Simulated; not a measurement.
# What r²SCAN and HSE06 cost for Si52N2

The system is a supercell of composition Si52N2 with a charge of +2 per cell. A run at the HSE06 level (54 atoms, 1×1×1 shifted k mesh) needed 9.9 s, on one NVIDIA H100 GPU and 2 threads of an AMD EPYC 7R13 (Zen 3), building on an earlier run. Every run below took under ten seconds.

Cell: 54 atoms, edges of 11.603 Å, angles of 60°, 20.46 Å³ per atom. Single points with forces, computed with an electronic-structure code. Settings: no spin polarisation. Hardware for each run: one NVIDIA H100 GPU and 2 threads of an AMD EPYC 7R13 (Zen 3).
- r²SCAN (plane waves to 500 eV with PAW (an earlier set); 2×2×2 shifted mesh): 2.9 s; no gap, largest force 0.102 eV/Å
- HSE06 (plane waves to 420 eV with PAW (an earlier set); 1×1×1 shifted mesh; started from an earlier run; also populations and analysis of states): 9.9 s; gap 0.33 eV, largest force 0.381 eV/Å

No cost ratio is given, since the runs differ in settings. At one k point in this cell, the results of HSE06 may be off.

Each time is the wall time of a single run on a host shared with other jobs, which makes it rough. Other jobs may have used the GPU too. The times of the program are those of a development build of December 2026. Gaps lie between the cell's highest filled and lowest empty level on the k mesh. Results belong to these settings; their convergence is not shown here.
